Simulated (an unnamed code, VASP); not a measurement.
# What PBE and G₀W₀@LDA cost for LaScN2

The system is a crystal of composition LaScN2. A run at the G₀W₀@LDA level (4 atoms, 6×6×2 k mesh) took 20 min in VASP, with 1 MPI rank on an AMD EPYC (Zen 3).

Cell: 4 atoms, space group P3m1, edges of 3.820, 3.820 and 5.720 Å, angles of 90°, 90° and 120°, 18.07 Å³ per atom. Single points, computed with VASP 6.6.1. Settings: no spin polarisation.

| Method | Basis | k mesh | Gap (eV) | Pressure (GPa) | Largest force (eV/Å) | Wall time | Hardware | Notes |
| --- | --- | --- | --- | --- | --- | --- | --- | --- |
| PBE | PAW (La, N, Sc_sv), 600 eV | 6×6×4 | 2.00 | 0.9 | 0.125 | 31 s | 1 MPI rank, Intel Xeon 6975P-C (Granite Rapids) | also forces and stress |
| r²SCAN | PAW (La, N, Sc_sv), 660 eV | 4×4×4 | 2.37 | 0.2 | 0.107 | 87 s | 1 MPI rank, Intel Xeon | also forces and stress |
| HSE06 | PAW (La, N, Sc_sv), 520 eV | 6×6×2 | 3.02 | −0.5 | 0.136 | 45 min | 1 MPI rank, Intel Xeon | also forces and stress |
| HSE06 | PAW (La, N, Sc_sv), 520 eV | 6×6×4 | 3.01 | −0.7 | 0.134 | 2.8 h | 1 MPI rank, Intel Xeon | also forces and stress |
| G₀W₀@LDA | PAW (La_GW, N_GW, Sc_sv_GW), 500 eV | 6×6×2 | 2.63 | – | – | 20 min | 1 MPI rank, AMD EPYC (Zen 3) | 57 bands; screening to 100 eV; PRECFOCK = Fast |
| G₀W₀@PBEsol | PAW (La_GW, N_GW, Sc_sv_GW), 500 eV | 6×6×2 | 2.64 | – | – | 10 min | 1 MPI rank, AMD EPYC (Zen 5) | 46 bands; screening to 60 eV; PRECFOCK = Fast |

No ratio to PBE is drawn for the higher levels, since the runs differ in hardware and settings. The 2.63 eV of G₀W₀@LDA is a quasiparticle gap; its starting point has 1.87 eV. The times of r²SCAN, HSE06 (6×6×2 mesh) and HSE06 (6×6×4 mesh) include a first step with PBE, which took 22 s, 27 s and 38 s. Of the 10 min for G₀W₀@PBEsol, the GW step itself took 6.2 min.

Another cell: 8 atoms, space group P3m1, edges of 3.897, 3.897 and 10.886 Å, angles of 90°, 90° and 120°, 17.90 Å³ per atom. Single points with forces and stress, run with the unnamed code. Settings: no spin polarisation.

| Method | Basis | k mesh | Gap (eV) | Pressure (GPa) | Largest force (eV/Å) | Notes |
| --- | --- | --- | --- | --- | --- | --- |
| PBE | PAW, 420 eV | 12×12×2 | 1.64 | 0.8 | 0.101 | also bands on a path and fields on a grid |
| r²SCAN | PAW, 500 eV | 6×6×2 | 1.97 | 0.0 | 0.003 |  |
| HSE06 | PAW, 420 eV | 6×6×2 | 2.64 | −0.9 | 0.202 | also bands on a path |

No ratio to PBE is drawn for r²SCAN or HSE06, since the runs differ in hardware and settings.

Starting cell: 4 atoms, space group P3m1, edges of 3.833, 3.833 and 5.723 Å, angles of 90°, 90° and 120°, 18.20 Å³ per atom. Relaxation of cell and atoms, computed with the unnamed code. Settings: plane waves to 500 eV with PAW; a 12×12×4 k mesh; no spin polarisation; r²SCAN. Result: relaxed volume 18.07 Å³/atom, gap 2.35 eV.

Each step of the G₀W₀@LDA run was launched with `mpirun -np 1 vasp_std > vasp.out`.

Times are wall-clock times, each measured once on a shared host, where other jobs can slow it. Gaps are read on the k mesh, which can miss the band edges. Results belong to these settings; their convergence is not shown here.
